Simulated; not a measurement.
# Timings for GeSi2H7F: PBE, CCSD(T) and more

GeSi2H7F (SMILES F[SiH2][GeH2][SiH3]) has 11 atoms, and is taken here as neutral and with spin multiplicity 1. A run at the CCSD(T)/def2-TZVPP level (261 basis functions) needed 84 s, on 4 threads of an Intel Xeon Platinum 8559C (Emerald Rapids). Every run below took under five minutes.

Neighbour distances: Ge–Si 2.38 Å, Si–F 1.61 Å, Ge–H 1.54 Å, Si–H 1.49 Å. Single points, computed with an electronic-structure code. Each one ran with 4 threads of an Intel Xeon Platinum 8559C (Emerald Rapids).

| Method | Basis | Energy (hartree) | Correlation energy (hartree) | HOMO–LUMO gap (eV) | Dipole (D) | Wall time | Notes |
| --- | --- | --- | --- | --- | --- | --- | --- |
| PBE-D4 | def2-TZVPP (261 functions) | −2759.44380 | – | 5.42 | 1.07 | 1.8 s | also forces |
| r²SCAN-D4 | def2-TZVPP (261 functions) | −2760.05937 | – | 5.99 | 1.08 | 2.6 s | also forces |
| B3LYP-D4 | def2-TZVPP (261 functions) | −2760.27469 | – | 6.96 | 1.14 | 3.6 s | also forces |
| PBE0-D4 | def2-TZVPP (261 functions) | −2759.56262 | – | 7.34 | – | 2.4 s |  |
| ωB97X-V | def2-TZVPP (261 functions) | −2759.84876 | – | 11.54 | – | 5.5 s |  |
| B2PLYP | def2-TZVPP (261 functions) | −2759.49229 | – | – | – | 3.6 s | 20 frozen orbitals |
| MP2 | def2-QZVPP (496 functions) | −2758.01437 | −1.07228 | – | – | 17 s | 20 frozen orbitals |
| CCSD(T) | def2-TZVPP (261 functions) | −2757.71840 | −0.84143 | – | – | 84 s | 20 frozen orbitals |

On like hardware and at like settings, r²SCAN-D4/def2-TZVPP took about 1.5 times as long as PBE-D4/def2-TZVPP, and B3LYP-D4/def2-TZVPP about 2.0 times. No ratio to PBE-D4/def2-TZVPP is drawn for the other higher levels, since the runs differ in settings.

The CCSD(T)/def2-TZVPP run was launched with `dft run in.yaml --threads 4 --pin off --events-out ev --progress --plain --max-ram 10444MiB`.

Each time is the wall time of a single run on a shared host, where other jobs can slow it. The times of the program are those of a development build of December 2026. Unless noted, its times include a search for a lower state from other starts. Results belong to these settings; their convergence is not shown here.
